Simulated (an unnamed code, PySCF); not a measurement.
# How long does CCSD(T) take for C5H7OP?

C5H7OP (SMILES CCc1cocp1) has 14 atoms, and is taken here as neutral and with spin multiplicity 1. A run at the CCSD(T)/def2-SVP level (137 basis functions) finished in 22 s in the unnamed code, on 4 threads of an Arm Neoverse V1.

Neighbour distances: C–P 1.73 to 1.81 Å, C–O 1.36 Å, C–C 1.37 to 1.54 Å, C–H 1.10 to 1.11 Å. Single points, run with the unnamed code. Hardware for each run: 4 threads of an Arm Neoverse V1.

| Method | Basis | Energy (hartree) | Correlation energy (hartree) | Wall time | Notes |
| --- | --- | --- | --- | --- | --- |
| MP2 | def2-TZVPP (326 functions) | −610.29272 | −1.20703 | 9.0 s | 11 frozen orbitals |
| CCSD(T) | def2-SVP (137 functions) | −609.74127 | −1.07587 | 22 s | 11 frozen orbitals |

No cost ratio is given, since the runs differ in settings.

Another geometry was used too. Neighbour distances: C–P 1.71 to 1.78 Å, C–O 1.34 Å, C–C 1.36 to 1.53 Å, C–H 1.08 to 1.09 Å. NMR calculation with field gradients and fields on a grid, computed with PySCF 2.14.0 (with in-house routines). Settings: pcSseg-1 (161 functions); density fitting; PBE0. Result: mean C shielding 77.9 ppm, mean H shielding 27.90 ppm, HOMO–LUMO gap 6.04 eV.

Neighbour distances: C–P 1.71 to 1.78 Å, C–O 1.34 Å, C–C 1.36 to 1.53 Å, C–H 1.08 to 1.09 Å. Single point, run with the unnamed code. Settings: def2-SVP (137 functions); no search from other starts. r²SCAN-D4 took 1.9 s on 4 threads of an Arm Neoverse V1. Result: energy −610.81233 hartree.

The CCSD(T)/def2-SVP run was launched with `dft run input.yaml --threads 4 --pin off --max-ram 7830MiB --events-out events.jsonl --progress --plain --runs-dir runs`.

Each time is the wall time of a single run on a host shared with other jobs, which makes it rough. The times of the unnamed code are those of a development build of December 2026. Unless noted, its times include a search for a lower state from other starts. Results belong to these settings; their convergence is not shown here.
